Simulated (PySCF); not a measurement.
How long does PBE0 take for C5H9AsO2?

C5H9AsO2 (SMILES O=C(O)C1CCC[AsH]1) has 17 atoms, and is taken here as neutral and with spin multiplicity 1. An NMR calculation at the PBE0/pcSseg-1 level (205 basis functions) finished in 27 s in PySCF, on 1 thread of an Arm Neoverse V2. Every run below took under a minute.

Neighbour distances include: C–As 1.98 to 2.03 Å, C–O 1.20 to 1.34 Å, C–C 1.50 to 1.53 Å, As–H 1.53 Å. NMR calculations, run with PySCF 2.14.0 (with in-house routines). Settings: pcSseg-1 (205 functions); density fitting. Each one ran with 1 thread of an Arm Neoverse V2.

Method     Mean C shielding (ppm)  Mean H shielding (ppm)  HOMO–LUMO gap (eV)  Wall time  Notes
CAM-B3LYP  117.8                   28.82                   9.52                38 s
PBE0       119.5                   28.55                   7.02                27 s       continuum solvent, chloroform

No ratio is drawn from the two times, since the runs differ in settings.

Each time is the wall time of a single run on a host shared with other jobs, which makes it rough. Results belong to these settings; their convergence is not shown here.
